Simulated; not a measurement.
# B8H3 at 3 levels of theory: results, times and hardware

B8H3 has 11 atoms, and is taken here with a charge of −1 and with spin multiplicity 1. A run at the PBE0-D4/def2-TZVPD level (323 basis functions) needed 6.5 s, on 4 threads of an Arm Neoverse V1.

Neighbour distances: B–B 1.56 to 1.74 Å, B–H 1.19 to 1.20 Å. Single points, run with an electronic-structure code. Settings: def2-TZVPD (323 functions); no search from other starts. Hardware for each run: 4 threads of an Arm Neoverse V1.

| Method | Energy (hartree) | HOMO–LUMO gap (eV) | Wall time | Notes |
| --- | --- | --- | --- | --- |
| PBE-D4 | −200.30528 | 1.11 | 4.2 s | started from an earlier run |
| PBE0-D4 | −200.33862 | 2.67 | 6.5 s |  |
| r²SCANh-D4 | −200.48106 | 1.97 | 9.0 s | started from an earlier run |

No ratio to PBE-D4 is drawn for PBE0-D4 or r²SCANh-D4, because of different settings or a start from an earlier run.

The PBE0-D4 run was launched with `dft run in.yaml --threads 4 --pin off --events-out ev --progress --plain --max-ram 4787MiB`.

Each time is the wall time of a single run on a host shared with other jobs, which makes it rough. The program was a development build of December 2026, and later builds may differ in speed. The results hold for the settings shown, and need not be converged.
